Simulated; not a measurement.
# C2H5BF: results and run times by method

C2H5BF (SMILES B[CH][CH2].[F]) has 9 atoms, and is taken here as neutral and with spin multiplicity 2. A run at the r²SCAN-D4/def2-SVP level (81 basis functions) needed 2.4 s, on 2 threads of an Arm Neoverse V1. Every run below took under ten seconds.

Neighbour distances: C–C 1.32 Å, B–C 1.56 Å, C–H 1.08 to 1.12 Å, B–H 1.17 Å. No bond of normal length joins C2H5B and F, which come within 1.53 Å. Single points, run with an electronic-structure code. Settings: unrestricted. Each one ran with 2 threads of an Arm Neoverse V1.

| Method | Basis | Energy (hartree) | Wall time | Notes |
| --- | --- | --- | --- | --- |
| r²SCAN-D4 | def2-SVP (81 functions) | −203.47760 | 2.4 s | no search from other starts |
| HF | STO-3G (25 functions) | −200.00167 | 0.50 s |  |

No cost ratio is given, since the runs differ in settings. ⟨S²⟩ of the unrestricted determinant reaches 1.01, against 0.75 for a pure spin state.

The r²SCAN-D4/def2-SVP run was launched with `dft run input.yaml --threads 2 --pin off --max-ram 4350MiB --events-out events.jsonl --progress --plain --runs-dir runs`.

Times are wall-clock times, each measured once on a host shared with other jobs, which makes it rough. The program was a development build of December 2026, and later builds may differ in speed. Unless noted, its times include a search for a lower state from other starts. Results belong to these settings; their convergence is not shown here.
